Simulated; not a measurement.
# C2H7B2Cl at 8 levels of theory: results, times and hardware

C2H7B2Cl (SMILES BCB(C)Cl) has 12 atoms, and is taken here as neutral and with spin multiplicity 1. A run at the CCSD(T)/def2-TZVPP level (264 basis functions) finished in 2.7 min, on 4 threads of an Arm Neoverse V1. Every run below took under five minutes.

Neighbour distances: B–Cl 1.77 Å, B–C 1.55 to 1.56 Å, C–H 1.09 to 1.10 Å, B–H 1.20 Å. Single points, run with an electronic-structure code. Each run used 4 threads of an Arm Neoverse V1.

| Method | Basis | Energy (hartree) | Correlation energy (hartree) | HOMO–LUMO gap (eV) | Dipole (D) | Wall time | Notes |
| --- | --- | --- | --- | --- | --- | --- | --- |
| PBE-D4 | def2-TZVPP (264 functions) | −590.03339 | – | 4.24 | 1.46 | 2.7 s | also forces |
| r²SCAN-D4 | def2-TZVPP (264 functions) | −590.30662 | – | 4.86 | 1.55 | 5.5 s | also forces |
| B3LYP-D4 | def2-TZVPP (264 functions) | −590.46831 | – | 6.10 | 1.50 | 5.5 s | also forces |
| PBE0-D4 | def2-TZVPP (264 functions) | −590.10325 | – | 6.54 | – | 3.1 s |  |
| ωB97X-V | def2-TZVPP (264 functions) | −590.32238 | – | 11.14 | – | 8.5 s |  |
| B2PLYP | def2-TZVPP (264 functions) | −590.15904 | – | – | – | 6.0 s | 9 frozen orbitals |
| MP2 | def2-QZVPP (508 functions) | −589.59514 | −0.79366 | – | – | 26 s | 9 frozen orbitals |
| CCSD(T) | def2-TZVPP (264 functions) | −589.61451 | −0.83168 | – | – | 2.7 min | 9 frozen orbitals |

At the same numerical settings on the same kind of machine, r²SCAN-D4/def2-TZVPP took about 2.0 times as long as PBE-D4/def2-TZVPP, and B3LYP-D4/def2-TZVPP about 2.0 times. No ratio to PBE-D4/def2-TZVPP is drawn for the other higher levels, since the runs differ in settings.

The CCSD(T)/def2-TZVPP run was launched with `dft run in.yaml --threads 4 --pin off --events-out ev --progress --plain --max-ram 10444MiB`.

Each time is the wall time of a single run on a host shared with other jobs, which makes it rough. The program was a development build of December 2026, and later builds may differ in speed. Unless noted, its times include a search for a lower state from other starts. The results hold for the settings shown, and need not be converged.
